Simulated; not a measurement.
# How long does r²SCAN take for C2H2N2O2Si?

C2H2N2O2Si (SMILES O=C1N=[SiH]NC1=O) has 9 atoms, and is taken here as neutral and with spin multiplicity 1. A run at the r²SCAN-D4/def2-SVP level (112 basis functions) needed 2.5 s, on 2 threads of an Arm Neoverse V2. Every run below took under ten seconds.

Neighbour distances include: Si–N 1.64 to 1.72 Å, C–O 1.20 Å, C–N 1.39 Å, C–C 1.55 Å. Single points, run with an electronic-structure code. Each run used 2 threads of an Arm Neoverse V2.

| Method | Basis | Energy (hartree) | HOMO–LUMO gap (eV) | Wall time | Notes |
| --- | --- | --- | --- | --- | --- |
| r²SCAN-D4 | def2-SVP (112 functions) | −626.30581 | 2.35 | 2.5 s | no search from other starts |
| HF | STO-3G (41 functions) | −616.65779 | – | 0.25 s |  |

No cost ratio is given, since the runs differ in settings.

The r²SCAN-D4/def2-SVP run was launched with `dft run input.yaml --threads 2 --pin off --max-ram 5220MiB --events-out events.jsonl --progress --plain --runs-dir runs`.

Each time is the wall time of a single run on a shared host, where other jobs can slow it. The program was a development build of December 2026, and later builds may differ in speed. Unless noted, its times include a search for a lower state from other starts. Results belong to these settings; their convergence is not shown here.
